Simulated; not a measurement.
# Mo23ReS48 at 3 levels of theory: results, times and hardware

The system is a supercell of composition Mo23ReS48 with a charge of −1 per cell. A run at the HSE06 level (72 atoms, 1×1×1 shifted k mesh) finished in 56 s, on one NVIDIA H100 GPU and 4 threads of an AMD EPYC 7R13 (Zen 3), building on an earlier run. Every run below took under a minute.

Cell: 72 atoms, edges of 10.816, 10.816 and 12.083 Å, angles of 90°, 90° and 120°, 17.00 Å³ per atom. Single points with forces, computed with an electronic-structure code. Settings: no spin polarisation. Hardware for each run: one NVIDIA H100 GPU and 4 threads of an AMD EPYC 7R13 (Zen 3).

| Method | Basis | k mesh | Gap (eV) | Largest force (eV/Å) | Wall time | Notes |
| --- | --- | --- | --- | --- | --- | --- |
| PBE | PAW (an earlier set), 420 eV | 2×2×2 shifted | 0.08 | 0.253 | 22 s | started from an earlier run; also populations and analysis of states |
| r²SCAN | PAW (an earlier set), 500 eV | 1×1×1 shifted | 0.34 | 0.317 | 13 s |  |
| HSE06 | PAW (an earlier set), 420 eV | 1×1×1 shifted | 0.68 | 0.768 | 56 s | started from an earlier run; also populations and analysis of states |

No ratio to PBE is drawn for r²SCAN or HSE06, since the runs differ in settings.

Each time is the wall time of a single run on a shared host, where other jobs can slow it. Other jobs may have used the GPU too. The times of the program are those of a development build of December 2026. Gaps lie between the cell's highest filled and lowest empty level on the k mesh. Results belong to these settings; their convergence is not shown here.
